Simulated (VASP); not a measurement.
# LiH4O2I at 2 levels of theory: results, times and hardware

The system is a periodic cell of composition LiH4O2I. A run at the r²SCAN level (16 atoms, 4×3×3 k mesh) took 16 min in VASP, with 1 MPI rank on an Intel Xeon Platinum 8488C (Sapphire Rapids).

Starting cell: 16 atoms, space group P-1, edges of 5.454, 6.842 and 6.970 Å, angles of 61.9°, 80.7° and 67°, 13.20 Å³ per atom. Relaxation of the atoms, run with VASP 6.6.1. Settings: plane waves to 650 eV with PAW (H, I, Li_sv, O); a 5×4×4 k mesh; no spin polarisation. PBE took 98 min with 4 MPI ranks on an Intel Xeon Platinum 8488C (Sapphire Rapids). Result: gap 3.88 eV.

Another cell: 16 atoms, space group P-1, edges of 5.491, 6.888 and 7.017 Å, angles of 61.9°, 80.7° and 67°, 13.47 Å³ per atom. Single point with forces and stress, computed with VASP 6.6.1. Settings: plane waves to 520 eV with PAW (H, I, Li_sv, O); a 4×3×3 k mesh; no spin polarisation. r²SCAN took 16 min with 1 MPI rank on an Intel Xeon Platinum 8488C (Sapphire Rapids). Result: gap 4.16 eV, largest force 12.209 eV/Å.

The forces show that the atoms are well away from equilibrium. The time of r²SCAN includes a first step with PBE, which took 4.1 min.

Each step of the r²SCAN run was launched with `mpirun -np 1 vasp_std > vasp.out`.

Times are wall-clock times, each measured once on a host shared with other jobs, which makes it rough. Gaps are read on the k mesh, which can miss the band edges. The results hold for the settings shown, and need not be converged.
